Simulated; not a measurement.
# How long does HSE06 take for Mo17GaHS36?

The system is a supercell of composition Mo17GaHS36. A run at the HSE06 level (55 atoms, 1×1×1 shifted k mesh) took 10 min, on 8 threads of an Arm Neoverse V2, building on an earlier run.

Cell: 55 atoms, edges of 9.367, 9.367 and 12.083 Å, angles of 90°, 90° and 120°, 16.69 Å³ per atom. Single points with forces, run with an electronic-structure code. Settings: a 1×1×1 shifted k mesh; spin-polarised; total moment held.

| Method | Basis | Gap (eV) | Largest force (eV/Å) | Net moment (μB) | Wall time | Hardware | Notes |
| --- | --- | --- | --- | --- | --- | --- | --- |
| LDA | PAW (an earlier set), 420 eV | 0.11 | 0.468 | 2.00 | 5.4 s | 1 × NVIDIA H100 + 2 threads, AMD EPYC 7R13 (Zen 3) |  |
| PBE | PAW (an earlier set), 550 eV | 0.22 | 0.011 | 2.00 | 3.5 s | 1 × NVIDIA H100 + 2 threads, AMD EPYC 7R13 (Zen 3) |  |
| r²SCAN | PAW (an earlier set), 500 eV | 0.44 | 0.355 | 2.00 | 7.6 s | 1 × NVIDIA H100 + 2 threads, AMD EPYC 7R13 (Zen 3) |  |
| HSE06 | PAW (an earlier set), 420 eV | – | 0.638 | – | 10 min | 8 threads, Arm Neoverse V2 | started from an earlier run; also populations, field gradients and analysis of states |
| HSE06 | PAW (an earlier set), 420 eV | – | 0.638 | – | 61 s | 1 × NVIDIA H100 + 2 threads, AMD EPYC 7R13 (Zen 3) | started from an earlier run; also populations, field gradients and analysis of states |

No ratio to PBE is drawn for r²SCAN, HSE06 (CPU) or HSE06 (GPU), since the runs differ in hardware or settings. At one k point in this cell, the results of HSE06 (CPU) and HSE06 (GPU) may be off.

The HSE06 (CPU) run was launched with `dft run input.yaml --threads 8 --pin off --max-ram 18841MiB --backend cpu --events-out ev --progress --plain --runs-dir out`.

Times are wall-clock times, each measured once on a host shared with other jobs, which makes it rough. Other jobs may have used the GPU too. The program was a development build of December 2026, and later builds may differ in speed. With spin, its times can include a search for a lower state. Gaps lie between the cell's highest filled and lowest empty level on the k mesh. The 1×1×1 mesh is coarse, and a denser one would cost more. The results hold for the settings shown, and need not be converged.
